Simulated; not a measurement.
How long does CCSD(T) take for CH2SZn?

CH2SZn has 5 atoms, and is taken here with a charge of +1 and with spin multiplicity 2. A run at the CCSD(T)/def2-TZVPP level (165 basis functions) finished in 96 s, on 2 threads of an Intel Xeon Platinum 8488C (Sapphire Rapids). Every run below took under five minutes.

Neighbour distances: C–S 1.60 Å, C–H 1.09 Å. No bond of normal length joins CH2S and Zn, which come within 3.32 Å. Single points, run with an electronic-structure code. Settings: unrestricted. Hardware for each run: 2 threads of an Intel Xeon Platinum 8488C (Sapphire Rapids).

Method     Basis                       Energy (hartree)  Correlation energy (hartree)  Wall time  Notes
PBE-D4     def2-TZVPP (165 functions)  −2216.09241       –                             6.5 s
r²SCAN-D4  def2-TZVPP (165 functions)  −2216.50045       –                             11 s
B3LYP-D4   def2-TZVPP (165 functions)  −2216.65242       –                             10 s
PBE0-D4    def2-TZVPP (165 functions)  −2216.13234       –                             10 s
ωB97M-V    def2-TZVPP (165 functions)  −2216.41549       –                             48 s
B2PLYP     def2-TZVPP (165 functions)  −2216.12375       –                             31 s       15 frozen orbitals
MP2        def2-QZVPP (287 functions)  −2214.95510       −0.81951                      2.2 min    15 frozen orbitals
CCSD(T)    def2-TZVPP (165 functions)  −2214.87241       −0.79079                      96 s       15 frozen orbitals

No ratio to PBE-D4/def2-TZVPP is drawn for the higher levels, because of different settings or searches for a lower state. ⟨S²⟩ of the unrestricted determinant reaches 1.04, against 0.75 for a pure spin state.

The CCSD(T)/def2-TZVPP run was launched with:
    dft run in.yaml --threads 2 --pin off --events-out ev --progress --plain --max-ram 4352MiB

Each time is the wall time of a single run on a host shared with other jobs, which makes it rough. The times of the program are those of a development build of December 2026. Unless noted, its times include a search for a lower state from other starts. Results belong to these settings; their convergence is not shown here.
